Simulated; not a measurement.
# What PBE and PBE-QIDH cost for Ni2Si

Ni2Si has 3 atoms, and is taken here with a charge of +1 and with spin multiplicity 2. A run at the PBE-QIDH/def2-TZVP level (127 basis functions) took 53 s, on 4 threads of an Arm Neoverse V2, building on an earlier run. Every run below took under five minutes.

Neighbour distances: Ni–Ni 2.17 Å, Ni–Si 2.21 Å. Single points, run with an electronic-structure code. Settings: unrestricted. Hardware for each run: 4 threads of an Arm Neoverse V2.

| Method | Basis | Energy (hartree) | Wall time | Notes |
| --- | --- | --- | --- | --- |
| PBE-D4 | def2-TZVP (127 functions) | −3305.30045 | 5.5 s | no search from other starts; started from an earlier run |
| r²SCAN-D4 | def2-TZVP (127 functions) | −3305.82658 | 16 s | no search from other starts; started from an earlier run |
| HF | def2-TZVP (127 functions) | −3302.25644 | 11 s | no search from other starts; started from an earlier run |
| B3LYP-D4 | 6-31G (67 functions) | −3305.35502 | 9.0 s | no search from other starts |
| HSE06-D4 | def2-TZVP (127 functions) | −3305.23560 | 8.0 s | no search from other starts; started from an earlier run |
| PBE0-D4 | def2-TZVP (127 functions) | −3305.24970 | 2.3 min | started from an earlier run |
| PBE-QIDH | def2-TZVP (127 functions) | −3304.77085 | 53 s | 15 frozen orbitals; no search from other starts; started from an earlier run |

No ratio to PBE-D4/def2-TZVP is drawn for the higher levels, because of different settings or a start from an earlier run. ⟨S²⟩ of the unrestricted determinant reaches 2.36, against 0.75 for a pure spin state.

The PBE-QIDH/def2-TZVP run was launched with `dft run in.yaml --threads 4 --pin off --events-out ev --progress --plain --max-ram 3916MiB`.

Each time is the wall time of a single run on a shared host, where other jobs can slow it. The program was a development build of December 2026, and later builds may differ in speed. Unless noted, its times include a search for a lower state from other starts. The results hold for the settings shown, and need not be converged.
